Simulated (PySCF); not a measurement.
# How long does PBE0 take for C6H8GeO2?

C6H8GeO2 (SMILES COC(=O)C1=[CH][GeH2][CH]=C1) has 17 atoms, and is taken here as neutral and with spin multiplicity 1. An NMR calculation at the PBE0/pcSseg-1 level (217 basis functions) needed 92 s in PySCF, on 1 thread of an Intel Xeon at 2.5 GHz. Every run below took under five minutes.

Neighbour distances include: Ge–C 1.94 to 1.95 Å, C–O 1.21 to 1.42 Å, C–C 1.35 to 1.49 Å, Ge–H 1.54 Å. NMR calculations, run with PySCF 2.14.0 (with in-house routines). Settings: pcSseg-1 (217 functions); density fitting. Each run used 1 thread of an Intel Xeon at 2.5 GHz.

| Method | Mean C shielding (ppm) | Mean H shielding (ppm) | HOMO–LUMO gap (eV) | Wall time | Notes |
| --- | --- | --- | --- | --- | --- |
| KT3 | 58.2 | 26.16 | 3.17 | 2.5 min |  |
| PBE0 | 47.9 | 25.76 | 5.02 | 92 s | continuum solvent, methanol |

No ratio is drawn from the two times, since the runs differ in settings.

Times are wall-clock times, each measured once on a shared host, where other jobs can slow it. The results hold for the settings shown, and need not be converged.
